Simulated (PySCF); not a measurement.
# C5H11O at 2 levels of theory: results, times and hardware

C5H11O (SMILES CCCC(C)=[OH+]) has 17 atoms, and is taken here with a charge of +1 and with spin multiplicity 1. A TDDFT calculation at the PBE0/def2-SVPD level (211 basis functions) needed 30 s in PySCF, on 1 thread of an Arm Neoverse V2. Every run below took under a minute.

Neighbour distances: C–O 1.28 Å, C–C 1.48 to 1.54 Å, O–H 0.98 Å, C–H 1.09 to 1.11 Å. TDDFT calculation with polarisability, computed with PySCF 2.14.0 (with in-house routines). Settings: def2-SVPD (211 functions); density fitting. PBE0 (6 singlets) took 30 s on 1 thread of an Arm Neoverse V2. Result: lowest singlet excitation 4.82 eV, HOMO–LUMO gap 5.99 eV.

The geometry is the same as above. Single point, run with PySCF 2.14.0 (with in-house routines). Settings: def2-TZVP (252 functions); density fitting. M06-2X took 41 s on 1 thread of an Arm Neoverse V2. Result: energy −272.07826 hartree, HOMO–LUMO gap 8.47 eV.

Times are wall-clock times, each measured once on a host shared with other jobs, which makes it rough. Results belong to these settings; their convergence is not shown here.
